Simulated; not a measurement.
How long does r²SCAN take for C5H3BFN?

C5H3BFN (SMILES N#CC1=CC=C(F)B1) has 11 atoms, and is taken here as neutral and with spin multiplicity 1. A run at the r²SCAN-D4/def2-SVP level (127 basis functions) needed 3.3 s, on 2 threads of an Arm Neoverse V2.

Neighbour distances include: C–F 1.34 Å, C–N 1.15 Å, C–C 1.34 to 1.47 Å, B–C 1.58 Å. Single points, computed with an electronic-structure code. Each one ran with 2 threads of an Arm Neoverse V2.

Method     Basis                     Energy (hartree)  HOMO–LUMO gap (eV)  Wall time  Notes
r²SCAN-D4  def2-SVP (127 functions)  −371.20886        1.42                3.3 s      no search from other starts
HF         STO-3G (43 functions)     −364.83187        –                   0.24 s

No ratio is drawn from the two times, since the runs differ in settings.

The r²SCAN-D4/def2-SVP run was launched with:
    dft run input.yaml --threads 2 --pin off --max-ram 5220MiB --events-out events.jsonl --progress --plain --runs-dir runs

Each time is the wall time of a single run on a shared host, where other jobs can slow it. The program was a development build of December 2026, and later builds may differ in speed. Unless noted, its times include a search for a lower state from other starts. The results hold for the settings shown, and need not be converged.
